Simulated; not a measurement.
How long does CCSD(T) take for BSiNH5F?

BSiNH5F (SMILES FBN[SiH3]) has 9 atoms, and is taken here as neutral and with spin multiplicity 1. A run at the CCSD(T)/def2-TZVPP level (205 basis functions) needed 27 s, on 2 threads of an Intel Xeon 6975P-C (Granite Rapids).

Neighbour distances include: Si–N 1.75 Å, B–F 1.34 Å, B–N 1.40 Å, Si–H 1.48 Å. Single points, computed with an electronic-structure code. Each run used 2 threads of an Intel Xeon 6975P-C (Granite Rapids).

Method      Basis                       Energy (hartree)  Correlation energy (hartree)  HOMO–LUMO gap (eV)  Dipole (D)  Wall time  Notes
BLYP-D4     def2-TZVPP (205 functions)  −472.11326        –                             6.40                –           1.3 s
revPBE-D4   def2-TZVPP (205 functions)  −472.03726        –                             6.46                –           1.2 s
B97M-V      def2-TZVPP (205 functions)  −472.03878        –                             7.07                –           4.3 s
r²SCAN-D4   def2-TZVPP (205 functions)  −472.03121        –                             7.10                1.99        2.5 s      also forces
HSE06-D4    def2-TZVPP (205 functions)  −471.81360        –                             7.93                –           1.9 s
PBE0-D4     def2-TZVPP (205 functions)  −471.82955        –                             8.71                –           1.6 s
r²SCAN0-D4  def2-TZVPP (205 functions)  −472.00826        –                             9.17                –           2.5 s
B2PLYP      def2-TZVPP (205 functions)  −471.90653        –                             –                   –           2.9 s      8 frozen orbitals
MP2         def2-QZVPP (391 functions)  −471.39163        −0.73888                      –                   –           12 s       8 frozen orbitals
RPA@PBE     def2-TZVPP (205 functions)  −471.72038        −1.13640                      –                   –           2.8 s      8 frozen orbitals
CCSD(T)     def2-TZVPP (205 functions)  −471.37718        −0.74228                      –                   –           27 s       8 frozen orbitals

With matching settings and hardware, B2PLYP/def2-TZVPP took about 2.2 times as long as BLYP-D4/def2-TZVPP, RPA@PBE/def2-TZVPP about 2.2 times and CCSD(T)/def2-TZVPP about 20 times. No ratio to BLYP-D4/def2-TZVPP is drawn for r²SCAN-D4/def2-TZVPP or MP2/def2-QZVPP, since the runs differ in settings.

The CCSD(T)/def2-TZVPP run was launched with:
    dft run in.yaml --threads 2 --pin off --events-out ev --progress --plain --max-ram 4352MiB

Each time is the wall time of a single run on a shared host, where other jobs can slow it. The program was a development build of December 2026, and later builds may differ in speed. Unless noted, its times include a search for a lower state from other starts. Results belong to these settings; their convergence is not shown here.
